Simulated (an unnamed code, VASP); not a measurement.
# The cost of calculations on Li2S

The system is a crystal of composition Li2S. A run at the r²SCAN level (9 atoms, 8×8×4 k mesh) needed 7.6 min in VASP, with 1 MPI rank on an Intel Xeon 6975P-C (Granite Rapids).

Starting cell: 3 atoms, space group R-3m, edges of 5.551 Å, angles of 35.5°, 17.21 Å³ per atom. Relaxation of cell and atoms, run with the unnamed code. Further output: fields on a grid. Settings: plane waves to 420 eV with PAW; a 12×12×12 k mesh; no spin polarisation; PBEsol. Result: relaxed volume 15.07 Å³/atom, gap 3.20 eV.

Another cell: 9 atoms, space group R-3m, edges of 3.896, 3.896 and 9.990 Å, angles of 90°, 90° and 120°, 14.59 Å³ per atom. Single point with forces and stress, run with VASP 6.6.1. Settings: plane waves to 520 eV with PAW (Li_sv, S); an 8×8×4 k mesh; no spin polarisation. r²SCAN took 7.6 min with 1 MPI rank on an Intel Xeon 6975P-C (Granite Rapids). Result: gap 3.74 eV, largest force 0.025 eV/Å.

The time of r²SCAN includes a first step with PBE, which took 62 s. A busy host probably lengthened the run of r²SCAN.

Each step of the r²SCAN run was launched with `mpirun -np 1 vasp_std > vasp.out`.

Times are wall-clock times, each measured once on a host shared with other jobs, which makes it rough. Gaps are read on the k mesh, which can miss the band edges. The results hold for the settings shown, and need not be converged.
